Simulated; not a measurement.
# How long does r²SCAN take for GeSiPH4F?

GeSiPH4F has 8 atoms, and is taken here as neutral and with spin multiplicity 1. A run at the r²SCAN-D4/def2-SVP level (102 basis functions) took 1.6 s, on 2 threads of an Intel Xeon Platinum 8259CL (Cascade Lake). Every run below took under ten seconds.

Neighbour distances include: Si–P 2.08 Å, Si–F 1.65 Å, Ge–H 1.65 to 1.67 Å, P–H 1.40 Å. No bond of normal length joins SiPH2F and GeH2, which come within 2.47 Å. Single points, computed with an electronic-structure code. Hardware for each run: 2 threads of an Intel Xeon Platinum 8259CL (Cascade Lake).

| Method | Basis | Energy (hartree) | HOMO–LUMO gap (eV) | Wall time | Notes |
| --- | --- | --- | --- | --- | --- |
| r²SCAN-D4 | def2-SVP (102 functions) | −2809.41591 | 2.94 | 1.6 s | no search from other starts |
| HF | STO-3G (45 functions) | −2774.46931 | – | 0.40 s |  |

No ratio is drawn from the two times, since the runs differ in settings.

The r²SCAN-D4/def2-SVP run was launched with `dft run input.yaml --threads 2 --pin off --max-ram 4350MiB --events-out events.jsonl --progress --plain --runs-dir runs`.

Times are wall-clock times, each measured once on a host shared with other jobs, which makes it rough. The program was a development build of December 2026, and later builds may differ in speed. Unless noted, its times include a search for a lower state from other starts. The results hold for the settings shown, and need not be converged.
